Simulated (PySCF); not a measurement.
C6H7F3O2 at 2 levels of theory: results, times and hardware

C6H7F3O2 (SMILES O=C1CC(C(F)(F)F)CCO1) has 18 atoms, and is taken here as neutral and with spin multiplicity 1. An NMR calculation at the B3LYP/6-31G* level (168 basis functions) took 24 s in PySCF, on 1 thread of an AMD EPYC 7R13 (Zen 3).

Neighbour distances: C–F 1.34 Å, C–O 1.20 to 1.42 Å, C–C 1.52 to 1.53 Å, C–H 1.09 to 1.10 Å. NMR calculation, computed with PySCF 2.14.0 (with in-house routines). Settings: 6-31G* (168 functions); density fitting. B3LYP took 24 s on 1 thread of an AMD EPYC 7R13 (Zen 3). Result: mean C shielding 119.0 ppm, mean H shielding 29.55 ppm, HOMO–LUMO gap 7.50 eV.

Neighbour distances: C–F 1.34 Å, C–O 1.20 to 1.42 Å, C–C 1.52 to 1.53 Å, C–H 1.09 to 1.10 Å. NMR calculation, computed with PySCF 2.14.0 (with in-house routines). Settings: def2-SVP (189 functions); density fitting. revPBE took 42 s on 1 thread of an AMD EPYC 7R13 (Zen 3). Result: mean C shielding 118.2 ppm, mean H shielding 28.97 ppm, HOMO–LUMO gap 5.31 eV.

Each time is the wall time of a single run on a shared host, where other jobs can slow it. The results hold for the settings shown, and need not be converged.
